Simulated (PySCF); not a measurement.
# The cost of calculations on C5H3F3O

C5H3F3O (SMILES O=C1C=C(C(F)(F)F)C1) has 12 atoms, and is taken here as neutral and with spin multiplicity 1. A TDDFT calculation at the PBE0/def2-SVPD level (216 basis functions) took 54 s in PySCF, on 1 thread of an Arm Neoverse N1. Every run below took under five minutes.

Neighbour distances: C–F 1.34 Å, C–O 1.19 Å, C–C 1.34 to 1.55 Å, C–H 1.07 to 1.09 Å. TDDFT calculations with polarisability, run with PySCF 2.14.0 (with in-house routines). Settings: density fitting. Each run used 1 thread of an Arm Neoverse N1.
- PW91 (ANO-RCC-VDZP, 141 functions; 6 singlets; Tamm–Dancoff): 2.0 min; lowest singlet excitation 3.21 eV, HOMO–LUMO gap 3.04 eV
- PBE0 (def2-SVPD, 216 functions; 6 singlets and 2 triplets): 54 s; lowest singlet excitation 3.70 eV, HOMO–LUMO gap 5.58 eV

No ratio is drawn from the two times, since the runs differ in settings.

Each time is the wall time of a single run on a host shared with other jobs, which makes it rough. The results hold for the settings shown, and need not be converged.
